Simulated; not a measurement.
# How long does r²SCAN take for SiSbNS?

SiSbNS (SMILES N1=[Si]=[Sb][S]1) has 4 atoms, and is taken here as neutral and with spin multiplicity 1. A run at the r²SCAN-D4/def2-SVP level (76 basis functions) took 3.3 s, on 1 thread of an Arm Neoverse V1. Every run below took under ten seconds.

Neighbour distances: Sb–S 2.41 Å, Si–Sb 3.05 Å, N–S 1.67 Å, Si–N 1.64 Å. Single points, computed with an electronic-structure code. Each run used 1 thread of an Arm Neoverse V1.

| Method | Basis | Energy (hartree) | HOMO–LUMO gap (eV) | Wall time | Notes |
| --- | --- | --- | --- | --- | --- |
| r²SCAN-D4 | def2-SVP (76 functions) | −982.36548 | 0.13 | 3.3 s | no search from other starts; core potential |
| HF | STO-3G (50 functions) | −6983.75569 | – | 2.1 s |  |

No cost ratio is given, since the runs differ in settings.

The r²SCAN-D4/def2-SVP run was launched with `dft run input.yaml --threads 1 --pin off --max-ram 2610MiB --events-out events.jsonl --progress --plain --runs-dir runs`.

Times are wall-clock times, each measured once on a shared host, where other jobs can slow it. The program was a development build of December 2026, and later builds may differ in speed. Unless noted, its times include a search for a lower state from other starts. The results hold for the settings shown, and need not be converged.
